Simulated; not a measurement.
# How long does r²SCAN take for C2H3Ge?

C2H3Ge has 6 atoms, and is taken here with a charge of −1 and with spin multiplicity 1. A run at the r²SCAN-D4/def2-SVPD level (102 basis functions) took 5.1 s, on 1 thread of an AMD EPYC (Zen 3).

Neighbour distances: Ge–C 1.81 Å, C–C 1.31 Å, C–H 1.11 Å. No bond of normal length joins C2H2Ge and H, which come within 1.93 Å. Single points, run with an electronic-structure code. Each one ran with 1 thread of an AMD EPYC (Zen 3).
- r²SCAN-D4 (def2-SVPD, 102 functions; no search from other starts): 5.1 s; energy −2154.58119 hartree
- HF (STO-3G, 31 functions): 0.44 s; energy −2127.97983 hartree

No cost ratio is given, since the runs differ in settings.

The r²SCAN-D4/def2-SVPD run was launched with `dft run input.yaml --threads 1 --pin off --max-ram 2610MiB --events-out events.jsonl --progress --plain --runs-dir runs`.

Each time is the wall time of a single run on a shared host, where other jobs can slow it. The program was a development build of December 2026, and later builds may differ in speed. Unless noted, its times include a search for a lower state from other starts. Results belong to these settings; their convergence is not shown here.
